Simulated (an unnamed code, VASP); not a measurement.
# Timings for Cd4Zn4Te4Se4: PBE, HSE06 and more

The system is an interface cell of composition Cd4Zn4Te4Se4. A run at the HSE06 level (16 atoms, 4×3×1 k mesh) needed 82 s in the unnamed code, on 8 threads of an AMD EPYC 7R13 (Zen 3), building on an earlier run.

Cell: 16 atoms, edges of 4.306, 6.089 and 17.110 Å, angles of 90°. Single points, run with the unnamed code. Settings: plane waves to 420 eV with PAW; a 4×3×1 k mesh; no spin polarisation. Each one ran with 8 threads of an AMD EPYC 7R13 (Zen 3).

| Method | Gap (eV) | Wall time | Notes |
| --- | --- | --- | --- |
| PBE | 0.66 | 6.2 s |  |
| HSE06 | 1.57 | 82 s | started from an earlier run |

No cost ratio is given, since the runs differ in settings. The gap is 0.91 eV wider with HSE06 than with PBE.

Another structure of this composition: 16 atoms, edges of 4.306, 6.089 and 17.158 Å, angles of 90°. Single points with forces and stress, computed with VASP 6.6.1. Settings: plane waves to 520 eV with PAW (Cd, Se, Te, Zn); a 6×4×1 k mesh; no spin polarisation. Each one ran with 1 MPI rank on an Intel Xeon Platinum 8375C (Ice Lake).

| Method | Gap (eV) | Largest force (eV/Å) | Notes |
| --- | --- | --- | --- |
| PBE | 0.65 | 0.030 | also fields on a grid |
| r²SCAN | 1.12 | 0.060 |  |

From PBE to r²SCAN the gap goes from 0.65 to 1.12 eV.

The HSE06 run was launched with `dft run input.yaml --threads 8 --pin off --max-ram 23552MiB --backend cpu --events-out ev --progress --plain --runs-dir out`.

Each time is the wall time of a single run on a host shared with other jobs, which makes it rough. The times of the unnamed code are those of a development build of December 2026. Gaps lie between the cell's highest filled and lowest empty level on the k mesh. Results belong to these settings; their convergence is not shown here.
